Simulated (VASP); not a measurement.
# Si17N24: results and run times by method

The system is a supercell of composition Si17N24 with a charge of +1 per cell. A run at the HSE06 level (41 atoms, 1×1×1 k mesh) needed 33 min in VASP, on one NVIDIA H100 GPU and 1 MPI rank on an AMD EPYC 7R13 (Zen 3).

Cell: 41 atoms, edges of 7.625, 7.625 and 8.731 Å, angles of 90°, 90° and 120°, 10.72 Å³ per atom. Single points with forces, stress and populations, computed with VASP 6.6.1. Settings: plane waves to 520 eV with PAW (N, Si); a 1×1×1 k mesh; spin-polarised.

| Method | Largest force (eV/Å) | Net moment (μB) | Wall time | Hardware | Notes |
| --- | --- | --- | --- | --- | --- |
| PBEsol | 0.816 | 0.89 | 14 min | 1 MPI rank, Intel Xeon |  |
| HSE06 | 1.167 | 3.00 | 33 min | 1 × NVIDIA H100 + 1 MPI rank, AMD EPYC 7R13 (Zen 3) | PRECFOCK = Fast |

No ratio is drawn from the two times, since the runs differ in hardware. The forces show that the atoms are well away from equilibrium. The time of HSE06 includes a first step with PBE, which took 2.0 min. A busy host probably lengthened the run of HSE06.

Each step of the HSE06 run was launched with `mpirun -np 1 vasp_gam > vasp.out`.

Times are wall-clock times, each measured once on a shared host, where other jobs can slow it. Other jobs may have used the GPU too. The 1×1×1 mesh is coarse, and a denser one would cost more. Results belong to these settings; their convergence is not shown here.
